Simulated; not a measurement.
# Timings for C3H8FSi: HF and r²SCAN

C3H8FSi has 13 atoms, and is taken here with a charge of +1 and with spin multiplicity 1. A run at the r²SCAN-D4/def2-SVP level (114 basis functions) finished in 2.2 s, on 2 threads of an Arm Neoverse V1.

Neighbour distances include: Si–F 1.58 Å, Si–C 2.24 Å, C–C 1.46 to 1.56 Å, Si–H 1.44 Å. Single points, computed with an electronic-structure code. Each run used 2 threads of an Arm Neoverse V1.
- r²SCAN-D4 (def2-SVP, 114 functions; no search from other starts): 2.2 s; energy −507.78716 hartree
- HF (STO-3G, 37 functions): 0.16 s; energy −500.26911 hartree

No cost ratio is given, since the runs differ in settings.

The r²SCAN-D4/def2-SVP run was launched with `dft run input.yaml --threads 2 --pin off --max-ram 4350MiB --events-out events.jsonl --progress --plain --runs-dir runs`.

Times are wall-clock times, each measured once on a shared host, where other jobs can slow it. The times of the program are those of a development build of December 2026. Unless noted, its times include a search for a lower state from other starts. The results hold for the settings shown, and need not be converged.
